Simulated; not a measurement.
# How long does r²SCAN take for CH3AlFSi?

CH3AlFSi (SMILES [CH]=[Si+][AlH2-][F]) has 7 atoms, and is taken here as neutral and with spin multiplicity 2. A run at the r²SCAN-D4/def2-SVP level (79 basis functions) finished in 6.9 s, on 1 thread of an Intel Xeon Platinum 8259CL (Cascade Lake).

Neighbour distances include: Al–Si 2.50 Å, Al–F 1.66 Å, Si–C 1.73 Å, Al–H 1.56 to 1.57 Å. Single points, run with an electronic-structure code. Settings: unrestricted. Each one ran with 1 thread of an Intel Xeon Platinum 8259CL (Cascade Lake).

| Method | Basis | Energy (hartree) | Wall time | Notes |
| --- | --- | --- | --- | --- |
| r²SCAN-D4 | def2-SVP (79 functions) | −671.17338 | 6.9 s | no search from other starts |
| HF | STO-3G (31 functions) | −661.66227 | 1.6 s |  |

No ratio is drawn from the two times, since the runs differ in settings. ⟨S²⟩ of the unrestricted determinant reaches 1.45, against 0.75 for a pure spin state.

The r²SCAN-D4/def2-SVP run was launched with `dft run input.yaml --threads 1 --pin off --max-ram 2610MiB --events-out events.jsonl --progress --plain --runs-dir runs`.

Times are wall-clock times, each measured once on a host shared with other jobs, which makes it rough. The program was a development build of December 2026, and later builds may differ in speed. Unless noted, its times include a search for a lower state from other starts. Results belong to these settings; their convergence is not shown here.
